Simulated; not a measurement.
Li2Al3: results and run times by method

Li2Al3 has 5 atoms, and is taken here with a charge of −1 and with spin multiplicity 1. A run at the CCSD(T)/def2-TZVPPD level (188 basis functions) took 36 s, on 4 threads of an Arm Neoverse N1, building on an earlier run. Every run below took under a minute.

Neighbour distances: Al–Al 2.55 Å, Li–Al 2.62 to 3.09 Å, Li–Li 3.17 Å. Single points, computed with an electronic-structure code. Settings: no search from other starts. Each one ran with 4 threads of an Arm Neoverse N1.

Method        Basis                        Energy (hartree)  Correlation energy (hartree)  HOMO–LUMO gap (eV)  Wall time  Notes
PBE-D4        def2-TZVPD (163 functions)   −741.92792        –                             0.52                3.0 s      started from an earlier run; also forces
B97M-V        def2-TZVPD (163 functions)   −742.23092        –                             0.57                12 s       started from an earlier run
r²SCAN-D4     def2-TZVPD (163 functions)   −742.26699        –                             0.65                6.0 s      started from an earlier run
CAM-B3LYP-D4  def2-TZVPD (163 functions)   −742.30572        –                             2.91                5.5 s      started from an earlier run
PBE0-D4       def2-TZVPD (163 functions)   −741.98564        –                             1.55                3.7 s      started from an earlier run
r²SCANh-D4    def2-TZVPD (163 functions)   −742.25741        –                             1.07                7.0 s      started from an earlier run
PBE0-DH       aug-cc-pVDZ (127 functions)  −741.89001        –                             –                   14 s       15 frozen orbitals; also forces
MP2           def2-TZVPD (163 functions)   −740.95425        −0.34529                      –                   3.5 s      15 frozen orbitals; started from an earlier run
RPA@PBE       def2-TZVPD (163 functions)   −741.20517        −0.63779                      –                   4.8 s      15 frozen orbitals; started from an earlier run
CCSD(T)       def2-TZVPPD (188 functions)  −741.01553        −0.40571                      –                   36 s       15 frozen orbitals; started from an earlier run

No ratio to PBE-D4/def2-TZVPD is drawn for the higher levels, since the runs differ in settings. The highest filled level lies above zero in at least one run, where the extra charge is then held only by the finite basis.

The CCSD(T)/def2-TZVPPD run was launched with:
    dft run in.yaml --threads 4 --pin off --events-out ev --progress --plain --max-ram 3916MiB

Each time is the wall time of a single run on a host shared with other jobs, which makes it rough. The program was a development build of December 2026, and later builds may differ in speed. Results belong to these settings; their convergence is not shown here.
